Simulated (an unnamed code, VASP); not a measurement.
# The cost of calculations on RbLuO2

The system is a crystal of composition RbLuO2. A relaxation of cell and atoms at the r²SCAN+rVV10 level (8 atoms, 6×6×6 k mesh) finished in 99 s in the unnamed code, on 4 threads of an Arm Neoverse V1.

Starting cell: 8 atoms, space group I-42d, edges of 6.209 Å, angles of 121.7°, 121.7° and 87°, 20.57 Å³ per atom. Relaxation of cell and atoms, run with the unnamed code. Settings: plane waves to 500 eV with PAW; a 6×6×6 k mesh; no spin polarisation. r²SCAN+rVV10 took 99 s on 4 threads of an Arm Neoverse V1. Result: relaxed volume 20.42 Å³/atom, gap 3.30 eV.

The cell is the same as at the start above. Single point with forces and stress, computed with VASP 6.6.1. Settings: plane waves to 600 eV with PAW (Lu, O, Rb_sv); a 6×6×6 k mesh; no spin polarisation; PBEsol, with 1 MPI rank on an AMD EPYC (Zen 5). Result: gap 2.79 eV, pressure 0.7 GPa, largest force 0.070 eV/Å.

The r²SCAN+rVV10 run was launched with `dft run input.yaml --threads 4 --pin off --max-ram 4608MiB --backend cpu --events-out ev --progress --plain --runs-dir out`.

Times are wall-clock times, each measured once on a host shared with other jobs, which makes it rough. The times of the unnamed code are those of a development build of December 2026. Gaps are read on the k mesh, which can miss the band edges. The results hold for the settings shown, and need not be converged.
